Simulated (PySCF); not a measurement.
# How long does PBE0 take for C4H6Rb?

C4H6Rb has 11 atoms, and is taken here with a charge of +1 and with spin multiplicity 1. A run at the PBE0-D3(BJ)/def2-TZVP level (193 basis functions) finished in 12 s in PySCF, on 1 thread of an Arm Neoverse N1. Every run below took under a minute.

Neighbour distances: Rb–C 3.20 to 3.32 Å, C–C 1.22 to 1.53 Å, C–H 1.08 to 1.10 Å. Single points, computed with PySCF 2.14.0 (with in-house routines). Settings: def2-TZVP (193 functions); density fitting; core potential. Each run used 1 thread of an Arm Neoverse N1.
- BHandHLYP: 12 s; energy −179.82497 hartree, HOMO–LUMO gap 8.23 eV
- PBE0-D3(BJ): 12 s; energy −179.77510 hartree, HOMO–LUMO gap 6.83 eV
- ωB97X-D3(BJ): 14 s; energy −180.08221 hartree, HOMO–LUMO gap 10.57 eV

Times are wall-clock times, each measured once on a shared host, where other jobs can slow it. The results hold for the settings shown, and need not be converged.
